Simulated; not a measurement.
# BHTeOCl at 3 levels of theory: results, times and hardware

BHTeOCl has 5 atoms, and is taken here with a charge of −1 and with spin multiplicity 1. A run at the CCSD(T)/def2-SVPD level (113 basis functions) took 13 s, on 2 threads of an Arm Neoverse N1. Every run below took under a minute.

Neighbour distances: Te–Cl 2.97 Å, B–Te 2.21 Å, B–O 1.22 Å, Te–H 1.66 Å. Single points, computed with an electronic-structure code. Settings: core potential. Each one ran with 2 threads of an Arm Neoverse N1.

| Method | Basis | Energy (hartree) | Correlation energy (hartree) | Wall time | Notes |
| --- | --- | --- | --- | --- | --- |
| MP2 | def2-TZVPPD (204 functions) | −827.81953 | −1.00295 | 7.2 s | 11 frozen orbitals |
| CCSD(T) | def2-SVPD (113 functions) | −827.15560 | −0.61008 | 13 s | 11 frozen orbitals |

No cost ratio is given, since the runs differ in settings.

Another geometry was used too. Neighbour distances: Te–Cl 2.81 Å, B–Te 2.08 Å, B–O 1.20 Å, Te–H 1.77 Å. Single point, computed with an electronic-structure code. Settings: def2-SVPD (113 functions); no search from other starts; core potential. r²SCAN-D4 took 3.6 s on 2 threads of an Arm Neoverse N1. Result: energy −828.86029 hartree.

The CCSD(T)/def2-SVPD run was launched with `dft run input.yaml --threads 2 --pin off --max-ram 4350MiB --events-out events.jsonl --progress --plain --runs-dir runs`.

Times are wall-clock times, each measured once on a host shared with other jobs, which makes it rough. The program was a development build of December 2026, and later builds may differ in speed. Unless noted, its times include a search for a lower state from other starts. The results hold for the settings shown, and need not be converged.
